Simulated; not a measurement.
# How long does r²SCAN take for AlSiH2Cl2?

AlSiH2Cl2 (SMILES [AlH2][Si+](Cl)Cl) has 6 atoms, and is taken here with a charge of +1 and with spin multiplicity 1. A run at the r²SCAN-D4/def2-SVP level (82 basis functions) needed 1.5 s, on 2 threads of an Arm Neoverse V2. Every run below took under ten seconds.

Neighbour distances: Si–Cl 1.98 Å, Al–Si 2.55 Å, Al–H 1.54 Å. Single points, run with an electronic-structure code. Each one ran with 2 threads of an Arm Neoverse V2.
- r²SCAN-D4 (def2-SVP, 82 functions; no search from other starts): 1.5 s; energy −1452.72807 hartree, HOMO–LUMO gap 3.33 eV
- HF (STO-3G, 38 functions): 0.14 s; energy −1434.83666 hartree

No cost ratio is given, since the runs differ in settings.

The r²SCAN-D4/def2-SVP run was launched with `dft run input.yaml --threads 2 --pin off --max-ram 4350MiB --events-out events.jsonl --progress --plain --runs-dir runs`.

Each time is the wall time of a single run on a host shared with other jobs, which makes it rough. The program was a development build of December 2026, and later builds may differ in speed. Unless noted, its times include a search for a lower state from other starts. The results hold for the settings shown, and need not be converged.
